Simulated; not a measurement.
# Timings for PtCd2O4: PBEsol and r²SCAN

The system is a crystal of composition PtCd2O4. A relaxation of cell and atoms at the r²SCAN+rVV10 level (7 atoms, 8×8×4 k mesh) took 2.0 min, on 4 threads of an Arm Neoverse V2.

Starting cell: 7 atoms, space group C2/m, edges of 5.158, 5.158 and 6.000 Å, angles of 106.9°, 106.9° and 36.2°, 12.81 Å³ per atom. Relaxation of cell and atoms, computed with an electronic-structure code. Further output: fields on a grid. Settings: plane waves to 500 eV with PAW; an 8×8×4 k mesh; no spin polarisation. r²SCAN+rVV10 took 2.0 min on 4 threads of an Arm Neoverse V2. Result: relaxed volume 12.64 Å³/atom, gap 0.88 eV.

Starting cell: 7 atoms, space group C2/m, edges of 5.965, 5.965 and 5.331 Å, angles of 116.4°, 116.4° and 29.9°, 12.01 Å³ per atom. Relaxation of cell and atoms, run with an electronic-structure code. Settings: plane waves to 420 eV with PAW; an 8×8×4 k mesh; no spin polarisation. PBEsol took 69 s on 4 threads of an Arm Neoverse V1. Result: relaxed volume 12.41 Å³/atom, gap 0.46 eV.

The r²SCAN+rVV10 run was launched with `dft run input.yaml --threads 4 --pin off --max-ram 4608MiB --backend cpu --events-out ev --progress --plain --runs-dir out`.

Times are wall-clock times, each measured once on a shared host, where other jobs can slow it. The program was a development build of December 2026, and later builds may differ in speed. Gaps are read on the k mesh, which can miss the band edges. The results hold for the settings shown, and need not be converged.
